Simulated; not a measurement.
# The cost of calculations on C4H6F2SSi

C4H6F2SSi (SMILES FC(F)C1=C[SiH2]CS1) has 14 atoms, and is taken here as neutral and with spin multiplicity 1. A run at the CCSD(T)/def2-SVP level (150 basis functions) took 67 s, on 4 threads of an Arm Neoverse N1. Every run below took under five minutes.

Neighbour distances include: C–S 1.76 to 1.83 Å, Si–C 1.86 to 1.91 Å, C–F 1.36 Å, C–C 1.35 to 1.51 Å. Single points, computed with an electronic-structure code. Each one ran with 4 threads of an Arm Neoverse N1.
- MP2 (def2-TZVPP, 354 functions; 16 frozen orbitals): 21 s; energy −1041.89249 hartree, correlation energy −1.43387 hartree
- CCSD(T) (def2-SVP, 150 functions; 16 frozen orbitals): 67 s; energy −1041.01374 hartree, correlation energy −1.22123 hartree

No ratio is drawn from the two times, since the runs differ in settings.

Another geometry was used too. Neighbour distances include: C–S 1.75 to 1.82 Å, Si–C 1.87 to 1.92 Å, C–F 1.36 Å, C–C 1.34 to 1.50 Å. Single point, computed with an electronic-structure code. Settings: def2-SVP (150 functions); no search from other starts. r²SCAN-D4 took 3.9 s on 4 threads of an Arm Neoverse N1. Result: energy −1042.67818 hartree.

The CCSD(T)/def2-SVP run was launched with `dft run input.yaml --threads 4 --pin off --max-ram 7830MiB --events-out events.jsonl --progress --plain --runs-dir runs`.

Times are wall-clock times, each measured once on a shared host, where other jobs can slow it. The program was a development build of December 2026, and later builds may differ in speed. Unless noted, its times include a search for a lower state from other starts. The results hold for the settings shown, and need not be converged.
